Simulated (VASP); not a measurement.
# AmSe at 3 levels of theory: results, times and hardware

The system is a crystal of composition AmSe. A run at the HSE06 level (2 atoms, 4×4×4 k mesh) finished in 44 min in VASP, with 1 MPI rank on an AMD EPYC 7R13 (Zen 3).

Cell: 2 atoms, space group F-43m, edges of 4.845 Å, angles of 60°, 40.21 Å³ per atom. Single points with populations, run with VASP 6.6.1.

| Method | Basis | k mesh | Gap (eV) | Pressure (GPa) | Net moment (μB) | Wall time | Hardware | Notes |
| --- | --- | --- | --- | --- | --- | --- | --- | --- |
| PBE+U+SOC | PAW (Am, Se), 500 eV | 6×6×6 | – | −0.4 | – | 8.3 min | 1 MPI rank, Intel Xeon 6975P-C (Granite Rapids) | U = 4 eV on Am; noncollinear spin |
| HSE06 | PAW (Am, Se), 400 eV | 4×4×4 | 0.98 | −1.2 | 7.00 | 44 min | 1 MPI rank, AMD EPYC 7R13 (Zen 3) | spin-polarised |

No cost ratio is given, since the runs differ in hardware and settings. The time of HSE06 includes a first step with PBE, which took 35 s. A busy host probably lengthened the run of HSE06.

Another cell: 4 atoms, space group F-43m, edges of 4.769, 4.769 and 9.538 Å, angles of 60°, 38.35 Å³ per atom. Single point with populations, run with VASP 6.6.1. Settings: plane waves to 800 eV with PAW (Am, Se); a 10×10×5 k mesh; spin-polarised. r²SCAN took 26 min on one NVIDIA H100 GPU and 1 MPI rank on an AMD EPYC 7R13 (Zen 3). Result: gap 0.60 eV, pressure −0.2 GPa.

The time of r²SCAN includes a first step with PBE, which took 13 min. A busy host probably lengthened the run of r²SCAN.

Each step of the HSE06 run was launched with `mpirun -np 1 vasp_std > vasp.out`.

Times are wall-clock times, each measured once on a shared host, where other jobs can slow it. Other jobs may have used the GPU too. Gaps are read on the k mesh, which can miss the band edges. Some runs may not have reached the lowest state. The results hold for the settings shown, and need not be converged.
